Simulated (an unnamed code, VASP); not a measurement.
# What r²SCAN cost for Mg6CrC

The system is a crystal of composition Mg6CrC. A run at the r²SCAN+rVV10+U level (8 atoms, 9×4×4 k mesh) finished in 81 s in the unnamed code, on 4 threads of an Intel Xeon at 2.7 GHz.

Cell: 8 atoms, space group Amm2, edges of 3.111, 7.092 and 7.092 Å, angles of 86.3°, 90° and 90°, 19.52 Å³ per atom. Single point with forces, stress and populations, run with VASP 6.6.1. Settings: plane waves to 520 eV with PAW (C, Cr_pv, Mg); a 9×4×4 k mesh; spin-polarised; PBE. Result: no gap, pressure −0.5 GPa, largest force 0.197 eV/Å, net moment 1.53 μB.

Another cell: 8 atoms, space group Amm2, edges of 3.260, 7.430 and 7.430 Å, angles of 86.3°, 90° and 90°, 22.45 Å³ per atom. Single point with forces and stress, computed with the unnamed code. Settings: plane waves to 500 eV with PAW; a 9×4×4 k mesh; spin-polarised; total moment held. r²SCAN+rVV10+U (U = 8 eV on Cr) took 81 s on 4 threads of an Intel Xeon at 2.7 GHz. Result: no gap, pressure −2.0 GPa, largest force 2.254 eV/Å, net moment 2.00 μB.

The forces show that the atoms are well away from equilibrium.

The r²SCAN+rVV10+U run was launched with `dft run input.yaml --threads 4 --pin off --max-ram 11264MiB --backend cpu --events-out ev --progress --plain --runs-dir out`.

Times are wall-clock times, each measured once on a host shared with other jobs, which makes it rough. The times of the unnamed code are those of a development build of December 2026. With spin, its times can include a search for a lower state. Some runs may not have reached the lowest state. The results hold for the settings shown, and need not be converged.
